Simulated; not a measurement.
# How long does r²SCAN take for CHOSi2?

CHOSi2 (SMILES [C-]#[SiH-][Si+]=O) has 5 atoms, and is taken here with a charge of −1 and with spin multiplicity 1. A run at the r²SCAN-D4/def2-SVPD level (99 basis functions) needed 1.2 s, on 1 thread of an Intel Xeon 6975P-C (Granite Rapids).

Neighbour distances: Si–Si 2.27 Å, Si–O 1.54 Å, Si–C 1.72 Å, Si–H 1.56 Å. Single points, run with an electronic-structure code. Each one ran with 1 thread of an Intel Xeon 6975P-C (Granite Rapids).

| Method | Basis | Energy (hartree) | HOMO–LUMO gap (eV) | Wall time | Notes |
| --- | --- | --- | --- | --- | --- |
| r²SCAN-D4 | def2-SVPD (99 functions) | −692.40489 | 0.98 | 1.2 s | no search from other starts |
| HF | STO-3G (29 functions) | −682.54743 | – | 0.14 s |  |

No cost ratio is given, since the runs differ in settings.

The r²SCAN-D4/def2-SVPD run was launched with `dft run input.yaml --threads 1 --pin off --max-ram 2610MiB --events-out events.jsonl --progress --plain --runs-dir runs`.

Times are wall-clock times, each measured once on a host shared with other jobs, which makes it rough. The times of the program are those of a development build of December 2026. Unless noted, its times include a search for a lower state from other starts. Results belong to these settings; their convergence is not shown here.
